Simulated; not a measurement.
# The cost of calculations on GaSiPH3

GaSiPH3 (SMILES P[SiH][Ga]) has 6 atoms, and is taken here as neutral and with spin multiplicity 2. A run at the CCSD(T)/def2-SVP level (83 basis functions) took 34 s, on 1 thread of an AMD EPYC (Zen 3).

Neighbour distances: Ga–Si 2.46 Å, Si–P 2.37 Å, P–H 1.44 to 1.45 Å, Si–H 1.59 Å. Single points, run with an electronic-structure code. Settings: unrestricted. Each one ran with 1 thread of an AMD EPYC (Zen 3).

| Method | Basis | Energy (hartree) | Correlation energy (hartree) | Wall time | Notes |
| --- | --- | --- | --- | --- | --- |
| MP2 | def2-TZVPP (174 functions) | −2555.10754 | −0.47127 | 23 s | 19 frozen orbitals |
| CCSD(T) | def2-SVP (83 functions) | −2554.62261 | −0.45775 | 34 s | 19 frozen orbitals |

No cost ratio is given, since the runs differ in settings.

Another geometry was used too. Neighbour distances: Ga–Si 2.51 Å, Si–P 2.30 Å, P–H 1.41 Å, Si–H 1.49 Å. Single point, run with an electronic-structure code. Settings: def2-SVP (83 functions); unrestricted; no search from other starts. r²SCAN-D4 took 8.7 s on 1 thread of an AMD EPYC (Zen 3). Result: energy −2556.94443 hartree.

The CCSD(T)/def2-SVP run was launched with `dft run input.yaml --threads 1 --pin off --max-ram 2610MiB --events-out events.jsonl --progress --plain --runs-dir runs`.

Each time is the wall time of a single run on a host shared with other jobs, which makes it rough. The program was a development build of December 2026, and later builds may differ in speed. Unless noted, its times include a search for a lower state from other starts. The results hold for the settings shown, and need not be converged.
